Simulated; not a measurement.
# The cost of calculations on CH3N

CH3N has 5 atoms, and is taken here as neutral and with spin multiplicity 1. A run at the r²SCAN-D4/def2-SVP level (43 basis functions) finished in 0.75 s, on 1 thread of an Arm Neoverse V1. Every run below took under ten seconds.

Neighbour distances: C–N 1.16 Å, N–H 1.00 Å. No bond of normal length joins CHN, H and H, which come within 0.78 Å. Single points, run with an electronic-structure code. Each one ran with 1 thread of an Arm Neoverse V1.

| Method | Basis | Energy (hartree) | Wall time | Notes |
| --- | --- | --- | --- | --- |
| r²SCAN-D4 | def2-SVP (43 functions) | −94.43629 | 0.75 s | no search from other starts |
| HF | STO-3G (13 functions) | −92.75742 | 0.06 s |  |

No cost ratio is given, since the runs differ in settings.

The r²SCAN-D4/def2-SVP run was launched with `dft run input.yaml --threads 1 --pin off --max-ram 2610MiB --events-out events.jsonl --progress --plain --runs-dir runs`.

Times are wall-clock times, each measured once on a shared host, where other jobs can slow it. The program was a development build of December 2026, and later builds may differ in speed. Unless noted, its times include a search for a lower state from other starts. The results hold for the settings shown, and need not be converged.
